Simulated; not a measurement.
# The cost of calculations on Zn16Sn16P32F

The system is a supercell of composition Zn16Sn16P32F. A run at the HSE06 level (65 atoms, 1×1×1 shifted k mesh) took 58 s, on one NVIDIA GB200 GPU and 8 threads of an Arm Neoverse V2. Every run below took under a minute.

Cell: 65 atoms, edges of 11.244, 11.244 and 11.281 Å, angles of 90°, 21.94 Å³ per atom. Single point with forces, populations and analysis of states, run with an electronic-structure code. Settings: plane waves to 420 eV with PAW; a 1×1×1 shifted k mesh; spin-polarised; symmetry off. HSE06 took 58 s on one NVIDIA GB200 GPU and 8 threads of an Arm Neoverse V2. Result: gap 0.24 eV, largest force 0.437 eV/Å, net moment 1.00 μB.

At one k point in this cell, the results of HSE06 may be off.

Starting cell: 65 atoms, edges of 11.244, 11.244 and 11.281 Å, angles of 90°, 21.94 Å³ per atom. Its atoms' positions may differ from those above. Relaxation of the atoms, run with an electronic-structure code. Further output: populations. Settings: plane waves to 420 eV with PAW; a 1×1×1 shifted k mesh; spin-polarised; symmetry off. PBEsol took 8.4 s on one NVIDIA GB200 GPU and 8 threads of an Arm Neoverse V2. Result: gap 0.03 eV, net moment 0.61 μB.

The HSE06 run was launched with `dft run in.yaml --threads 8 --pin off --max-ram 118750MiB --runs-dir r --events-out ev --progress --plain --backend cuda --devices 0, --max-vram 170GiB`.

Times are wall-clock times, each measured once on a host shared with other jobs, which makes it rough. Other jobs may have used the GPU too. The program was a development build of December 2026, and later builds may differ in speed. With spin, its times can include a search for a lower state. Gaps lie between the cell's highest filled and lowest empty level on the k mesh. Results belong to these settings; their convergence is not shown here.
